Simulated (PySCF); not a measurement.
# Timings for C6H12O2Se: KT2 and PBE0

C6H12O2Se (SMILES COCC1COC[Se]C1) has 21 atoms, and is taken here as neutral and with spin multiplicity 1. A run at the PBE0/def2-SVP level (204 basis functions) needed 18 s in PySCF, on 1 thread of an Arm Neoverse V1. Every run below took under a minute.

Neighbour distances: C–Se 1.97 to 1.99 Å, C–O 1.37 to 1.41 Å, C–C 1.52 to 1.54 Å, C–H 1.09 to 1.10 Å. Single point, run with PySCF 2.14.0 (with in-house routines). Settings: def2-SVP (204 functions); density fitting. PBE0 took 18 s on 1 thread of an Arm Neoverse V1. Result: energy −2786.52669 hartree, HOMO–LUMO gap 6.54 eV, dipole 2.65 D.

The geometry is the same as above. NMR calculation, computed with PySCF 2.14.0 (with in-house routines). Settings: 6-31G* (168 functions); density fitting. KT2 took 47 s on 1 thread of an Arm Neoverse V1. Result: mean C shielding 139.0 ppm, mean H shielding 28.51 ppm, HOMO–LUMO gap 4.27 eV.

Each time is the wall time of a single run on a host shared with other jobs, which makes it rough. The results hold for the settings shown, and need not be converged.
